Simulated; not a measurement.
# How long does B3LYP take for BSiSbH3OF?

BSiSbH3OF has 8 atoms, and is taken here with a charge of −1 and with spin multiplicity 2. A run at the B3LYP-D4/def2-mTZVPP level (145 basis functions) finished in 4.0 s, on 4 threads of an Arm Neoverse V1. Every run below took under a minute.

Neighbour distances include: Si–Sb 2.79 Å, Sb–O 1.97 Å, B–Sb 2.17 Å, Si–F 1.60 Å. Single points, run with an electronic-structure code. Hardware for each run: 4 threads of an Arm Neoverse V1.

| Method | Basis | Energy (hartree) | Wall time | Notes |
| --- | --- | --- | --- | --- |
| B3LYP-D4 | def2-mTZVPP (145 functions) | −731.79002 | 4.0 s | restricted open-shell; density fitting; core potential |
| revPBE0-D3(BJ)-ATM | x2c-TZVPPall (237 functions) | −6972.81103 | 13 s | unrestricted; also forces |

No cost ratio is given, since the runs differ in settings.

The B3LYP-D4/def2-mTZVPP run was launched with `dft run in.yaml --threads 4 --pin off --events-out ev --progress --plain --max-ram 10444MiB`.

Times are wall-clock times, each measured once on a shared host, where other jobs can slow it. The times of the program are those of a development build of December 2026. Unless noted, its times include a search for a lower state from other starts. The results hold for the settings shown, and need not be converged.
